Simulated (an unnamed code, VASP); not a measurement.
SrSiI6: results and run times by method

The system is a crystal of composition SrSiI6. A relaxation of cell and atoms at the r²SCAN+rVV10 level (8 atoms, 6×4×4 k mesh) took 6.6 min in the unnamed code, on 4 threads of an Arm Neoverse V1.

Starting cell: 8 atoms, space group Amm2, edges of 4.034, 8.955 and 8.955 Å, angles of 64.6°, 90° and 90°, 36.52 Å³ per atom. Relaxation of cell and atoms, run with the unnamed code. Further output: fields on a grid. Settings: plane waves to 500 eV with PAW; a 6×4×4 k mesh; no spin polarisation. r²SCAN+rVV10 took 6.6 min on 4 threads of an Arm Neoverse V1. Result: relaxed volume 37.02 Å³/atom, no gap.

Another cell: 8 atoms, space group Amm2, edges of 6.505, 6.505 and 10.272 Å, angles of 90°, 90° and 92.7°, 54.27 Å³ per atom. Single point with forces and stress, computed with VASP 6.6.1. Settings: plane waves to 500 eV with PAW (I, Si, Sr_sv); a 4×4×2 k mesh; no spin polarisation; PBEsol. Result: gap 1.35 eV, pressure 0.0 GPa, largest force 0.023 eV/Å.

The r²SCAN+rVV10 run was launched with:
    dft run input.yaml --threads 4 --pin off --max-ram 4608MiB --backend cpu --events-out ev --progress --plain --runs-dir out

Times are wall-clock times, each measured once on a host shared with other jobs, which makes it rough. The unnamed code was a development build of December 2026, and later builds may differ in speed. Gaps are read on the k mesh, which can miss the band edges. The results hold for the settings shown, and need not be converged.
